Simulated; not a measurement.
# GaSiH4O2F: results and run times by method

GaSiH4O2F has 9 atoms, and is taken here as neutral and with spin multiplicity 1. A run at the CCSD(T)/def2-TZVPP level (239 basis functions) took 3.4 min, on 4 threads of an Arm Neoverse V1. Every run below took under five minutes.

Neighbour distances include: Ga–O 1.85 Å, Si–F 1.60 Å, Si–O 1.61 Å, Si–H 1.48 to 1.50 Å. No bond of normal length joins GaHO and SiH3OF, which come within 1.73 Å. Single points, run with an electronic-structure code. Each one ran with 4 threads of an Arm Neoverse V1.

| Method | Basis | Energy (hartree) | Correlation energy (hartree) | HOMO–LUMO gap (eV) | Dipole (D) | Wall time | Notes |
| --- | --- | --- | --- | --- | --- | --- | --- |
| PBE-D4 | def2-TZVPP (239 functions) | −2466.63488 | – | 4.24 | 3.73 | 2.5 s | also forces |
| r²SCAN-D4 | def2-TZVPP (239 functions) | −2467.17421 | – | 4.66 | 3.72 | 4.9 s | also forces |
| PBE0-D4 | def2-TZVPP (239 functions) | −2466.69620 | – | 6.01 | – | 3.2 s |  |
| ωB97M-V | def2-TZVPP (239 functions) | −2467.13477 | – | 9.93 | 3.88 | 12 s | also forces |
| ωB97X-V | def2-TZVPP (239 functions) | −2467.01335 | – | 10.12 | – | 8.5 s |  |
| B2PLYP | def2-TZVPP (239 functions) | −2466.69995 | – | – | – | 6.0 s | 17 frozen orbitals |
| MP2 | def2-QZVPP (450 functions) | −2465.42269 | −1.39538 | – | – | 22 s | 17 frozen orbitals |
| CCSD(T) | def2-TZVPP (239 functions) | −2465.09055 | −1.12520 | – | – | 3.4 min | 17 frozen orbitals |

With matching settings and hardware, r²SCAN-D4/def2-TZVPP took about 2.0 times as long as PBE-D4/def2-TZVPP, and ωB97M-V/def2-TZVPP about 4.9 times. No ratio to PBE-D4/def2-TZVPP is drawn for the other higher levels, since the runs differ in settings.

The CCSD(T)/def2-TZVPP run was launched with `dft run in.yaml --threads 4 --pin off --events-out ev --progress --plain --max-ram 10444MiB`.

Times are wall-clock times, each measured once on a shared host, where other jobs can slow it. The times of the program are those of a development build of December 2026. Unless noted, its times include a search for a lower state from other starts. Results belong to these settings; their convergence is not shown here.
